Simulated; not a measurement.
# What PBE and HSE06 cost for Sn5Se4S6

The system is a periodic cell of composition Sn5Se4S6. A run at the HSE06 level (15 atoms, 2×2×2 k mesh) finished in 3.4 min, on 4 threads of an Intel Xeon at 2.7 GHz. Every run below took under five minutes.

Cell: 15 atoms, space group P1, edges of 5.912, 6.470 and 9.887 Å, angles of 109.1°, 89.9° and 90.2°, 23.82 Å³ per atom. Single points with bands on a path, run with an electronic-structure code. Settings: no spin polarisation. Each one ran with 4 threads of an Intel Xeon at 2.7 GHz.

| Method | Basis | k mesh | Gap (eV) | Pressure (GPa) | Largest force (eV/Å) | Wall time | Notes |
| --- | --- | --- | --- | --- | --- | --- | --- |
| PBE-D3(BJ) | PAW, 420 eV | 2×2×2 | 0.99 | −0.1 | 0.020 | 9.3 s | also forces and stress |
| r²SCAN | PAW, 500 eV | 6×6×4 | 1.18 | 0.3 | 0.355 | 2.5 min | also forces and stress |
| HSE06 | PAW, 420 eV | 2×2×2 | 1.71 | – | – | 3.4 min |  |

No ratio to PBE-D3(BJ) is drawn for r²SCAN or HSE06, since the runs differ in settings. The gap is 0.72 eV wider with HSE06 than with PBE-D3(BJ).

The HSE06 run was launched with `dft run input.yaml --threads 4 --pin off --max-ram 10240MiB --backend cpu --events-out ev --progress --plain --runs-dir out`.

Each time is the wall time of a single run on a host shared with other jobs, which makes it rough. The times of the program are those of a development build of December 2026. Gaps are read on the k mesh, which can miss the band edges. The results hold for the settings shown, and need not be converged.
